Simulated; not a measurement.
# Timings for CH4OSi2: PBE, CCSD(T) and more

CH4OSi2 has 8 atoms, and is taken here as neutral and with spin multiplicity 1. A run at the CCSD(T)/def2-TZVPP level (202 basis functions) needed 56 s, on 2 threads of an Arm Neoverse V2. Every run below took under a minute.

Neighbour distances include: Si–Si 2.50 Å, Si–O 1.64 Å, Si–C 1.75 to 1.76 Å, Si–H 1.48 to 1.62 Å. Single points, computed with an electronic-structure code. Settings: def2-TZVPP (202 functions). Each run used 2 threads of an Arm Neoverse V2.

| Method | Energy (hartree) | Correlation energy (hartree) | HOMO–LUMO gap (eV) | Wall time | Notes |
| --- | --- | --- | --- | --- | --- |
| PBE-D4 | −694.34878 | – | – | 2.3 s |  |
| r²SCAN-D4 | −694.65942 | – | – | 4.8 s |  |
| B3LYP-D4 | −694.82493 | – | – | 3.0 s |  |
| PBE0-D4 | −694.40400 | – | 5.58 | 3.3 s |  |
| ωB97M-V | −694.69339 | – | – | 10 s |  |
| CCSD(T) | −693.66309 | −0.69391 | – | 56 s | 12 frozen orbitals |

At the same numerical settings on the same kind of machine, r²SCAN-D4 took about 2.1 times as long as PBE-D4, ωB97M-V about 4.3 times and CCSD(T) about 24 times.

The CCSD(T) run was launched with `dft run in.yaml --threads 2 --pin off --events-out ev --progress --plain --max-ram 4352MiB`.

Times are wall-clock times, each measured once on a shared host, where other jobs can slow it. The program was a development build of December 2026, and later builds may differ in speed. Unless noted, its times include a search for a lower state from other starts. Results belong to these settings; their convergence is not shown here.
